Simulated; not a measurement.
# What HF and r²SCAN cost for C2H2FZn

C2H2FZn (SMILES F[C]=[CH][ZnH]) has 6 atoms, and is taken here as neutral and with spin multiplicity 2. A run at the r²SCAN-D4/def2-SVP level (83 basis functions) finished in 2.9 s, on 1 thread of an Intel Xeon 6975P-C (Granite Rapids). Every run below took under ten seconds.

Neighbour distances include: Zn–C 2.02 Å, C–F 1.37 Å, C–C 1.28 Å, Zn–H 1.52 Å. Single points, computed with an electronic-structure code. Settings: unrestricted. Each one ran with 1 thread of an Intel Xeon 6975P-C (Granite Rapids).

| Method | Basis | Energy (hartree) | Wall time | Notes |
| --- | --- | --- | --- | --- |
| r²SCAN-D4 | def2-SVP (83 functions) | −1956.02250 | 2.9 s | no search from other starts |
| HF | STO-3G (35 functions) | −1931.27677 | 6.3 s |  |

No cost ratio is given, since the runs differ in settings. ⟨S²⟩ of the unrestricted determinant reaches 2.74, against 0.75 for a pure spin state.

The r²SCAN-D4/def2-SVP run was launched with `dft run input.yaml --threads 1 --pin off --max-ram 2610MiB --events-out events.jsonl --progress --plain --runs-dir runs`.

Times are wall-clock times, each measured once on a shared host, where other jobs can slow it. The program was a development build of December 2026, and later builds may differ in speed. Unless noted, its times include a search for a lower state from other starts. Results belong to these settings; their convergence is not shown here.
